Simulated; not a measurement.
# Timings for C2H4BrFSi: BLYP, CCSD(T) and more

C2H4BrFSi (SMILES C=C(F)[SiH2]Br) has 9 atoms, and is taken here as neutral and with spin multiplicity 1. A run at the CCSD(T)/def2-TZVPP level (239 basis functions) took 3.7 min, on 4 threads of an Arm Neoverse V2.

Neighbour distances include: Si–Br 2.22 Å, Si–C 1.87 Å, C–F 1.35 Å, C–C 1.32 Å. Single points, computed with an electronic-structure code. Each one ran with 4 threads of an Arm Neoverse V2.

| Method | Basis | Energy (hartree) | Correlation energy (hartree) | HOMO–LUMO gap (eV) | Dipole (D) | Wall time | Notes |
| --- | --- | --- | --- | --- | --- | --- | --- |
| BLYP-D4 | def2-TZVPP (239 functions) | −3042.20642 | – | 4.92 | – | 2.1 s |  |
| revPBE-D4 | def2-TZVPP (239 functions) | −3041.89335 | – | 4.95 | – | 2.0 s |  |
| B97M-V | def2-TZVPP (239 functions) | −3041.63979 | – | 5.44 | – | 11 s |  |
| r²SCAN-D4 | def2-TZVPP (239 functions) | −3042.08318 | – | 5.36 | 2.00 | 5.5 s | also forces |
| HSE06-D4 | def2-TZVPP (239 functions) | −3041.59467 | – | 6.29 | – | 3.9 s |  |
| PBE0-D4 | def2-TZVPP (239 functions) | −3041.60568 | – | 7.07 | – | 3.6 s |  |
| r²SCAN0-D4 | def2-TZVPP (239 functions) | −3042.05604 | – | 7.35 | – | 6.0 s |  |
| B2PLYP | def2-TZVPP (239 functions) | −3041.58291 | – | – | – | 6.5 s | 17 frozen orbitals |
| MP2 | def2-mTZVP (127 functions) | −3039.83477 | −0.90608 | – | – | 1.3 s | no frozen orbitals |
| RPA@PBE | def2-TZVPP (239 functions) | −3040.41733 | −1.52451 | – | – | 6.0 s | 17 frozen orbitals |
| CCSD(T) | def2-TZVPP (239 functions) | −3039.99073 | −1.03125 | – | – | 3.7 min | 17 frozen orbitals |

On like hardware and at like settings, B2PLYP/def2-TZVPP took about 3.0 times as long as BLYP-D4/def2-TZVPP, RPA@PBE/def2-TZVPP about 2.8 times and CCSD(T)/def2-TZVPP about 100 times. No ratio to BLYP-D4/def2-TZVPP is drawn for r²SCAN-D4/def2-TZVPP or MP2/def2-mTZVP, since the runs differ in settings.

The CCSD(T)/def2-TZVPP run was launched with `dft run in.yaml --threads 4 --pin off --events-out ev --progress --plain --max-ram 10444MiB`.

Times are wall-clock times, each measured once on a host shared with other jobs, which makes it rough. The times of the program are those of a development build of December 2026. Unless noted, its times include a search for a lower state from other starts. Results belong to these settings; their convergence is not shown here.
